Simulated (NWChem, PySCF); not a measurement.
# The cost of calculations on C3H2N2

C3H2N2 (SMILES N#CC1=NC1) has 7 atoms, and is taken here as neutral and with spin multiplicity 1. A run at the CCSD(T)/pcseg-1 level (80 basis functions) finished in 70 s in NWChem, on 1 thread of an Intel Xeon 6975P-C (Granite Rapids).

Neighbour distances: C–N 1.15 to 1.48 Å, C–C 1.38 to 1.47 Å, C–H 1.08 Å. Single points, run with NWChem 7.3.0. Each one ran with 1 thread of an Intel Xeon 6975P-C (Granite Rapids).
- HF (3-21G, 49 functions; also forces): 2.7 s; energy −222.27380 hartree, HOMO–LUMO gap 13.44 eV, dipole 2.72 D
- B3LYP (6-31G*, 79 functions; Cartesian functions; also forces): 23 s; energy −224.91270 hartree, HOMO–LUMO gap 5.52 eV, dipole 2.45 D
- CCSD(T) (pcseg-1, 80 functions; 5 frozen orbitals): 70 s; energy −224.24455 hartree, correlation energy −0.75226 hartree

No ratio to HF/3-21G is drawn for B3LYP/6-31G* or CCSD(T)/pcseg-1, since the runs differ in settings.

Another geometry was used too. Neighbour distances: C–N 1.13 to 1.49 Å, C–C 1.42 to 1.43 Å, C–H 1.08 Å. Single point, run with PySCF 2.14.0. Settings: pob-TZVP (102 functions), MP2 on 1 thread of an Arm Neoverse V2. Result: energy −224.38584 hartree, correlation energy −0.78853 hartree.

The CCSD(T)/pcseg-1 run was launched with `nwchem c3h2n2.nw > c3h2n2.out`.

Times are wall-clock times, each measured once on a shared host, where other jobs can slow it. Results belong to these settings; their convergence is not shown here.
